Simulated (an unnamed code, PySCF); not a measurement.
The cost of calculations on C5H11NO

C5H11NO (SMILES CCCCC(N)=O) has 18 atoms, and is taken here as neutral and with spin multiplicity 1. A run at the CCSD(T)/def2-TZVPP level (371 basis functions) needed 25 s in the unnamed code, on one NVIDIA H100 GPU and 2 threads of an AMD EPYC 7R13 (Zen 3).

Neighbour distances include: C–O 1.21 Å, C–N 1.36 Å, C–C 1.51 to 1.52 Å, N–H 1.00 to 1.01 Å. Single points, run with the unnamed code. Each run used one NVIDIA H100 GPU and 2 threads of an AMD EPYC 7R13 (Zen 3).

Method      Basis                       Energy (hartree)  Correlation energy (hartree)  HOMO–LUMO gap (eV)  Dipole (D)  Wall time  Notes
LDA         def2-TZVPP (371 functions)  −324.45215        –                             5.26                –           11 s
revPBE-D4   def2-TZVPP (371 functions)  −327.22932        –                             5.35                –           8.5 s
B97M-V      def2-TZVPP (371 functions)  −327.26364        –                             6.16                –           9.0 s
r²SCAN-D4   def2-TZVPP (371 functions)  −327.10268        –                             5.93                3.62        11 s       also forces
HSE06-D4    def2-TZVPP (371 functions)  −326.89563        –                             7.25                –           12 s
PBE0-D4     def2-TZVPP (371 functions)  −326.91491        –                             8.04                –           14 s
r²SCANh-D4  def2-TZVPP (371 functions)  −327.08782        –                             6.95                –           14 s
B2PLYP      def2-TZVPP (371 functions)  −327.00939        –                             –                   –           11 s       7 frozen orbitals
MP2         def2-QZVPP (729 functions)  −326.61304        −1.38269                      –                   –           10 s       7 frozen orbitals
RPA@PBE     def2-TZVPP (371 functions)  −327.24542        −2.10290                      –                   –           11 s       7 frozen orbitals
CCSD(T)     def2-TZVPP (371 functions)  −326.61799        −1.40273                      –                   –           25 s       7 frozen orbitals

No ratio to LDA/def2-TZVPP is drawn for the higher levels, because of different settings or a GPU on a shared host. A busy host probably lengthened several of these runs.

Another geometry was used too. Neighbour distances include: C–O 1.21 Å, C–N 1.36 Å, C–C 1.51 to 1.52 Å, N–H 1.00 Å. NMR calculations, run with PySCF 2.14.0 (with in-house routines). Settings: pcSseg-2 (406 functions); density fitting. Each one ran with 2 threads of an Intel Xeon at 2.5 GHz.

Method   Mean C shielding (ppm)  Mean H shielding (ppm)  HOMO–LUMO gap (eV)
KT3      126.6                   29.57                   5.29
ωB97X-D  127.0                   29.63                   11.28

The CCSD(T)/def2-TZVPP run was launched with:
    dft run in.yaml --threads 2 --pin off --events-out ev --progress --plain --max-ram 32768MiB --backend cuda --devices 0, --max-vram 18GiB

Each time is the wall time of a single run on a shared host, where other jobs can slow it. Other jobs may have used the GPU too. The unnamed code was a development build of December 2026, and later builds may differ in speed. Unless noted, its times include a search for a lower state from other starts. The results hold for the settings shown, and need not be converged.
